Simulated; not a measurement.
# What PBE and RPA@PBE cost for In3As3

In3As3 has 6 atoms, and is taken here with a charge of +1 and with spin multiplicity 2. A run at the RPA@PBE/def2-TZVP level (294 basis functions) needed 24 s, on 4 threads of an Intel Xeon Platinum 8488C (Sapphire Rapids), building on an earlier run. Every run below took under a minute.

Neighbour distances: In–In 3.25 Å, In–As 2.83 to 3.00 Å, As–As 2.42 to 2.61 Å. Single points, run with an electronic-structure code. Settings: unrestricted; no search from other starts. Hardware for each run: 4 threads of an Intel Xeon Platinum 8488C (Sapphire Rapids).

| Method | Basis | Energy (hartree) | Correlation energy (hartree) | Wall time | Notes |
| --- | --- | --- | --- | --- | --- |
| PBE-D4 | def2-TZVP (294 functions) | −7277.06698 | – | 8.5 s | core potential; started from an earlier run |
| r²SCAN-D4 | def2-TZVP (294 functions) | −7278.21103 | – | 17 s | core potential; started from an earlier run |
| HF | STO-3G (135 functions) | −23676.48733 | – | 15 s |  |
| PBE0-D4 | def2-TZVP (294 functions) | −7277.22828 | – | 29 s | core potential; started from an earlier run; also forces |
| PBE-QIDH | def2-TZVP (294 functions) | −7275.61897 | – | 34 s | 39 frozen orbitals; core potential; started from an earlier run |
| MP2 | def2-TZVP (294 functions) | −7271.81559 | −1.61293 | 35 s | 39 frozen orbitals; core potential; started from an earlier run |
| RPA@PBE | def2-TZVP (294 functions) | −7272.31443 | −2.22408 | 24 s | 39 frozen orbitals; core potential; started from an earlier run |

No ratio to PBE-D4/def2-TZVP is drawn for the higher levels, because of different settings or a start from an earlier run. ⟨S²⟩ of the unrestricted determinant reaches 1.04, against 0.75 for a pure spin state.

The RPA@PBE/def2-TZVP run was launched with `dft run in.yaml --threads 4 --pin off --events-out ev --progress --plain --max-ram 6963MiB`.

Times are wall-clock times, each measured once on a shared host, where other jobs can slow it. The program was a development build of December 2026, and later builds may differ in speed. Results belong to these settings; their convergence is not shown here.
